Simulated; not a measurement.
# Timings for C5H6N2Si: r²SCAN, CCSD(T) and more

C5H6N2Si (SMILES C#Cc1ccn([SiH3])n1) has 14 atoms, and is taken here as neutral and with spin multiplicity 1. A run at the CCSD(T)/def2-SVP level (146 basis functions) finished in 78 s, on 2 threads of an Intel Xeon at 2.5 GHz (Skylake/Cascade Lake).

Neighbour distances include: Si–N 1.80 Å, N–N 1.36 Å, C–N 1.35 to 1.38 Å, C–C 1.22 to 1.43 Å. Single points, computed with an electronic-structure code. Each run used 2 threads of an Intel Xeon at 2.5 GHz (Skylake/Cascade Lake).
- MP2 (def2-TZVPP, 343 functions; 12 frozen orbitals): 35 s; energy −592.00331 hartree, correlation energy −1.30280 hartree
- CCSD(T) (def2-SVP, 146 functions; 12 frozen orbitals): 78 s; energy −591.42146 hartree, correlation energy −1.16203 hartree

No ratio is drawn from the two times, since the runs differ in settings.

Another geometry was used too. Neighbour distances include: Si–N 1.76 Å, N–N 1.34 Å, C–N 1.32 to 1.36 Å, C–C 1.20 to 1.42 Å. Single point, computed with an electronic-structure code. Settings: def2-SVP (146 functions); no search from other starts. r²SCAN-D4 took 6.9 s on 2 threads of an Intel Xeon at 2.5 GHz (Skylake/Cascade Lake). Result: energy −592.53998 hartree, HOMO–LUMO gap 4.86 eV.

The CCSD(T)/def2-SVP run was launched with `dft run input.yaml --threads 2 --pin off --max-ram 5220MiB --events-out events.jsonl --progress --plain --runs-dir runs`.

Times are wall-clock times, each measured once on a host shared with other jobs, which makes it rough. The program was a development build of December 2026, and later builds may differ in speed. Unless noted, its times include a search for a lower state from other starts. The results hold for the settings shown, and need not be converged.
